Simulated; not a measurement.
# Timings for EuPd2As2: PBE, r²SCAN and more

The system is a periodic cell of composition EuPd2As2. A relaxation of cell and atoms at the r²SCAN level (5 atoms, 8×8×8 k mesh) needed 6.6 min, on 8 threads of an Arm Neoverse V1.

Starting cell: 5 atoms, edges of 5.972, 5.972 and 4.461 Å, angles of 110.1°, 110.1° and 43.4°, 20.31 Å³ per atom. Relaxations of cell and atoms, run with an electronic-structure code. Further output: populations. Settings: an 8×8×8 k mesh; spin-polarised.

| Method | Basis | Relaxed volume (Å³/atom) | Gap (eV) | Net moment (μB) | Wall time | Hardware |
| --- | --- | --- | --- | --- | --- | --- |
| PBE | PAW, 420 eV | 19.70 | none | 6.80 | 3.4 min | 8 threads, Arm Neoverse V2 |
| PBEsol | PAW, 420 eV | 18.69 | none | 6.79 | 2.1 min | 8 threads, Intel Xeon Platinum 8488C (Sapphire Rapids) |
| r²SCAN | PAW, 500 eV | 19.31 | none | 6.83 | 6.6 min | 8 threads, Arm Neoverse V1 |

No ratio to PBE is drawn for r²SCAN, since the runs differ in hardware and settings.

The r²SCAN run was launched with `dft run input.yaml --threads 8 --pin off --max-ram 14336MiB --backend cpu --events-out ev --progress --plain --runs-dir out`.

Each time is the wall time of a single run on a shared host, where other jobs can slow it. The times of the program are those of a development build of December 2026. Some runs may not have reached the lowest state. Results belong to these settings; their convergence is not shown here.
